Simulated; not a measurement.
# C3H6AlNS: results and run times by method

C3H6AlNS has 12 atoms, and is taken here as neutral and with spin multiplicity 1. A run at the r²SCAN-D4/def2-SVP level (122 basis functions) needed 1.1 s, on 2 threads of an Intel Xeon 6975P-C (Granite Rapids).

Neighbour distances include: Al–S 2.46 Å, C–S 1.90 Å, Al–C 1.97 to 2.04 Å, C–N 1.15 Å. Single points, computed with an electronic-structure code. Each run used 2 threads of an Intel Xeon 6975P-C (Granite Rapids).

| Method | Basis | Energy (hartree) | HOMO–LUMO gap (eV) | Wall time | Notes |
| --- | --- | --- | --- | --- | --- |
| r²SCAN-D4 | def2-SVP (122 functions) | −812.80019 | 5.02 | 1.1 s | no search from other starts |
| HF | STO-3G (44 functions) | −801.63702 | – | 0.16 s |  |

No ratio is drawn from the two times, since the runs differ in settings.

The r²SCAN-D4/def2-SVP run was launched with `dft run input.yaml --threads 2 --pin off --max-ram 5220MiB --events-out events.jsonl --progress --plain --runs-dir runs`.

Each time is the wall time of a single run on a shared host, where other jobs can slow it. The times of the program are those of a development build of December 2026. Unless noted, its times include a search for a lower state from other starts. Results belong to these settings; their convergence is not shown here.
